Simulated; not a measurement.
# C2H6BGaS: results and run times by method

C2H6BGaS (SMILES C[BH][Ga]1[CH2][S]1) has 11 atoms, and is taken here as neutral and with spin multiplicity 1. A run at the CCSD(T)/def2-TZVPP level (267 basis functions) finished in 4.5 min, on 4 threads of an Arm Neoverse V1. Every run below took under five minutes.

Neighbour distances include: Ga–S 2.19 Å, Ga–C 1.95 Å, Ga–B 2.04 Å, C–S 1.85 Å. Single points, run with an electronic-structure code. Hardware for each run: 4 threads of an Arm Neoverse V1.

| Method | Basis | Energy (hartree) | Correlation energy (hartree) | HOMO–LUMO gap (eV) | Dipole (D) | Wall time | Notes |
| --- | --- | --- | --- | --- | --- | --- | --- |
| LDA | def2-TZVPP (267 functions) | −2422.31320 | – | 2.35 | – | 1.8 s |  |
| revPBE-D4 | def2-TZVPP (267 functions) | −2427.53451 | – | 2.46 | – | 2.9 s |  |
| B97M-V | def2-TZVPP (267 functions) | −2427.29492 | – | 2.79 | – | 14 s |  |
| r²SCAN-D4 | def2-TZVPP (267 functions) | −2427.64819 | – | 2.84 | 3.14 | 7.5 s | also forces |
| HSE06-D4 | def2-TZVPP (267 functions) | −2427.21488 | – | 3.39 | – | 4.6 s |  |
| PBE0-D4 | def2-TZVPP (267 functions) | −2427.22991 | – | 4.14 | – | 4.5 s |  |
| r²SCANh-D4 | def2-TZVPP (267 functions) | −2427.63112 | – | 3.47 | – | 7.5 s |  |
| B2PLYP | def2-TZVPP (267 functions) | −2427.15170 | – | – | – | 7.5 s | 17 frozen orbitals |
| MP2 | def2-QZVPP (510 functions) | −2425.90318 | −1.13511 | – | – | 32 s | 17 frozen orbitals |
| RPA@PBE | def2-TZVPP (267 functions) | −2426.03908 | −1.40229 | – | – | 6.5 s | 17 frozen orbitals |
| CCSD(T) | def2-TZVPP (267 functions) | −2425.63787 | −0.92518 | – | – | 4.5 min | 17 frozen orbitals |

At the same numerical settings on the same kind of machine, B2PLYP/def2-TZVPP took about 4.3 times as long as LDA/def2-TZVPP, RPA@PBE/def2-TZVPP about 3.7 times and CCSD(T)/def2-TZVPP about 160 times. No ratio to LDA/def2-TZVPP is drawn for r²SCAN-D4/def2-TZVPP or MP2/def2-QZVPP, since the runs differ in settings.

The CCSD(T)/def2-TZVPP run was launched with `dft run in.yaml --threads 4 --pin off --events-out ev --progress --plain --max-ram 10444MiB`.

Each time is the wall time of a single run on a shared host, where other jobs can slow it. The program was a development build of December 2026, and later builds may differ in speed. Unless noted, its times include a search for a lower state from other starts. Results belong to these settings; their convergence is not shown here.
